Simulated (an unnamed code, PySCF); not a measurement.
# Timings for TiBr3: PBE, CCSD(T) and more

TiBr3 has 4 atoms, and is taken here as neutral and with spin multiplicity 2. A run at the CCSD(T)/def2-SVP level (127 basis functions) needed 76 s in the unnamed code, on 4 threads of an Arm Neoverse V1, building on an earlier run.

Neighbour distances: Ti–Br 2.34 Å. Single points, computed with the unnamed code. Settings: unrestricted; no search from other starts. Each one ran with 4 threads of an Arm Neoverse V1.

| Method | Basis | Energy (hartree) | Correlation energy (hartree) | Dipole (D) | Wall time | Notes |
| --- | --- | --- | --- | --- | --- | --- |
| PBE-D4 | def2-TZVP (189 functions) | −8570.76231 | – | 0.01 | 5.5 s | started from an earlier run; also forces |
| r²SCAN-D4 | def2-TZVP (189 functions) | −8572.06874 | – | – | 13 s | started from an earlier run |
| HF | STO-3G (72 functions) | −8474.07352 | – | – | 0.85 s |  |
| B3LYP-D4 | def2-TZVP (189 functions) | −8572.24305 | – | – | 12 s | started from an earlier run |
| PBE0-D4 | def2-TZVP (189 functions) | −8571.04316 | – | – | 13 s | started from an earlier run |
| r²SCAN0-D4 | def2-TZVP (189 functions) | −8572.03474 | – | – | 20 s | started from an earlier run |
| PBE-QIDH | def2-TZVP (189 functions) | −8569.97837 | – | – | 24 s | 32 frozen orbitals; started from an earlier run |
| MP2 | def2-TZVP (189 functions) | −8567.02715 | −1.12715 | – | 9.5 s | 32 frozen orbitals; started from an earlier run |
| RPA@PBE | def2-TZVP (189 functions) | −8567.51186 | −1.73050 | – | 8.0 s | 32 frozen orbitals; started from an earlier run |
| CCSD(T) | def2-SVP (127 functions) | −8565.80106 | −0.96439 | – | 76 s | 32 frozen orbitals; started from an earlier run |

No ratio to PBE-D4/def2-TZVP is drawn for the higher levels, since the runs differ in settings.

Neighbour distances: Ti–Br 2.34 Å. Single points, computed with PySCF 2.14.0. Settings: def2-TZVPP (208 functions); unrestricted; density fitting. Hardware for each run: 2 threads of an Intel Xeon Platinum 8259CL (Cascade Lake).

| Method | Energy (hartree) | Notes |
| --- | --- | --- |
| PBE-D4 | −8570.76513 |  |
| r²SCAN-D4 | −8572.07169 |  |
| ωB97M-V | −8571.64331 |  |
| PBE-QIDH | −8569.87549 | 47 frozen orbitals |

The CCSD(T)/def2-SVP run was launched with `dft run in.yaml --threads 4 --pin off --events-out ev --progress --plain --max-ram 4787MiB`.

Each time is the wall time of a single run on a host shared with other jobs, which makes it rough. The times of the unnamed code are those of a development build of December 2026. Results belong to these settings; their convergence is not shown here.
